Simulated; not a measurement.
The cost of calculations on C2H6KSi

C2H6KSi (SMILES CC[SiH][K]) has 10 atoms, and is taken here as neutral and with spin multiplicity 2. A run at the CCSD(T)/def2-SVP level (100 basis functions) took 24 s, on 2 threads of an Arm Neoverse V1.

Neighbour distances include: K–Si 3.10 Å, Si–C 1.94 Å, C–C 1.53 Å, Si–H 1.52 Å. Single points, computed with an electronic-structure code. Settings: unrestricted. Hardware for each run: 2 threads of an Arm Neoverse V1.

Method   Basis                       Energy (hartree)  Correlation energy (hartree)  Dipole (D)  Wall time  Notes
PBE0     def2-TZVPD (207 functions)  −968.84094        –                             9.61        15 s       also forces
MP2      def2-TZVPP (221 functions)  −967.94452        −0.63082                      –           16 s       12 frozen orbitals
CCSD(T)  def2-SVP (100 functions)    −967.54580        −0.49453                      –           24 s       12 frozen orbitals

No ratio to PBE0/def2-TZVPD is drawn for MP2/def2-TZVPP or CCSD(T)/def2-SVP, since the runs differ in settings.

Another geometry was used too. Neighbour distances include: K–Si 3.13 Å, Si–C 1.91 Å, C–C 1.52 Å, Si–H 1.49 Å. Single point, run with an electronic-structure code. Settings: def2-SVP (100 functions); unrestricted; no search from other starts. r²SCAN-D4 took 5.1 s on 2 threads of an Arm Neoverse V1. Result: energy −968.85263 hartree.

The CCSD(T)/def2-SVP run was launched with:
    dft run input.yaml --threads 2 --pin off --max-ram 4350MiB --events-out events.jsonl --progress --plain --runs-dir runs

Each time is the wall time of a single run on a shared host, where other jobs can slow it. The program was a development build of December 2026, and later builds may differ in speed. Unless noted, its times include a search for a lower state from other starts. Results belong to these settings; their convergence is not shown here.
